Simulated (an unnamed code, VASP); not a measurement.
# The cost of calculations on Ga15As15Te

The system is a supercell of composition Ga15As15Te. A run at the HSE06 level (31 atoms, 1×1×1 shifted k mesh) took 38 min in VASP, with 1 MPI rank on an Intel Xeon.

Cell: 31 atoms, edges of 9.812 Å, angles of 109.5°, 23.46 Å³ per atom. Single points with forces, computed with the unnamed code. Settings: a 1×1×1 shifted k mesh; no spin polarisation. Each one ran with one NVIDIA H100 GPU and 2 threads of an AMD EPYC 7R13 (Zen 3).
- LDA (plane waves to 420 eV with PAW (an earlier set)): no gap, largest force 0.238 eV/Å
- PBE (plane waves to 550 eV with PAW (an earlier set)): no gap, largest force 0.023 eV/Å
- r²SCAN (plane waves to 500 eV with PAW (an earlier set)): no gap, largest force 0.318 eV/Å

No ratio to PBE is drawn for r²SCAN, since the runs differ in settings.

The cell is the same as above. Single points with forces and stress, computed with VASP 6.6.1. Settings: plane waves to 400 eV with PAW (As, Ga_d, Te); no spin polarisation. Each one ran with 1 MPI rank on an Intel Xeon.
- PBE (1×1×1 mesh): 2.5 min; pressure 2.7 GPa, largest force 0.210 eV/Å
- HSE06 (1×1×1 shifted mesh; PRECFOCK = Fast; symmetry off): 38 min; pressure −0.1 GPa, largest force 0.244 eV/Å

No ratio is drawn from the two times, since the runs differ in settings. The time of HSE06 includes a first step with PBE, which took 3.6 min.

Each step of the HSE06 run was launched with `mpirun -np 1 vasp_std > vasp.out`.

Each time is the wall time of a single run on a host shared with other jobs, which makes it rough. The unnamed code was a development build of December 2026. The 1×1×1 mesh is coarse, and a denser one would cost more. The results hold for the settings shown, and need not be converged.
